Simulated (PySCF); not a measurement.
The cost of calculations on C3H10FIn

C3H10FIn has 15 atoms, and is taken here as neutral and with spin multiplicity 1. A run at the CCSD(T)/def2-SVP level (132 basis functions) needed 5.4 min in PySCF, on 2 threads of an Intel Xeon Platinum 8259CL (Cascade Lake). Every run below took under ten minutes.

Neighbour distances: In–F 2.29 Å, In–C 2.14 to 2.37 Å, In–H 2.08 Å, C–H 1.09 to 1.10 Å. The geometry comes from a search for a transition state. Single points, computed with PySCF 2.14.0. Settings: density fitting; core potential. Each run used 2 threads of an Intel Xeon Platinum 8259CL (Cascade Lake).

Method     Basis                       Energy (hartree)  Correlation energy (hartree)  HOMO–LUMO gap (eV)  Dipole (D)  Wall time  Notes
PBE-D4     def2-TZVPP (314 functions)  −410.12857        –                             5.04                2.11        63 s
SVWN5      def2-TZVPP (314 functions)  −408.28819        –                             4.99                2.15        53 s
r²SCAN-D4  def2-TZVPP (314 functions)  −410.34653        –                             5.58                2.18        1.7 min
B3LYP-D4   def2-TZVPP (314 functions)  −410.48416        –                             6.50                2.23        44 s
PBE0-D4    def2-TZVPP (314 functions)  −410.14782        –                             7.01                2.23        45 s
ωB97M-V    def2-TZVPP (314 functions)  −410.22374        –                             10.50               2.19        3.7 min
PBE-QIDH   def2-TZVPP (314 functions)  −409.91005        –                             –                   –           33 s       8 frozen orbitals
MP2        def2-TZVPP (314 functions)  −409.25153        −1.13447                      –                   –           13 s       8 frozen orbitals
CCSD(T)    def2-SVP (132 functions)    −408.68613        −0.83748                      –                   –           5.4 min    8 frozen orbitals

At the same numerical settings on the same kind of machine, r²SCAN-D4/def2-TZVPP took about 1.6 times as long as PBE-D4/def2-TZVPP, and PBE0-D4/def2-TZVPP about 0.71 times. A ratio under one can come from fewer iterations or a quieter host. No ratio to PBE-D4/def2-TZVPP is drawn for some of the others, because of different settings or possibly different loads on the hosts.

The CCSD(T)/def2-SVP run was launched with:
    python input.py

Times are wall-clock times, each measured once on a host shared with other jobs, which makes it rough. Results belong to these settings; their convergence is not shown here.
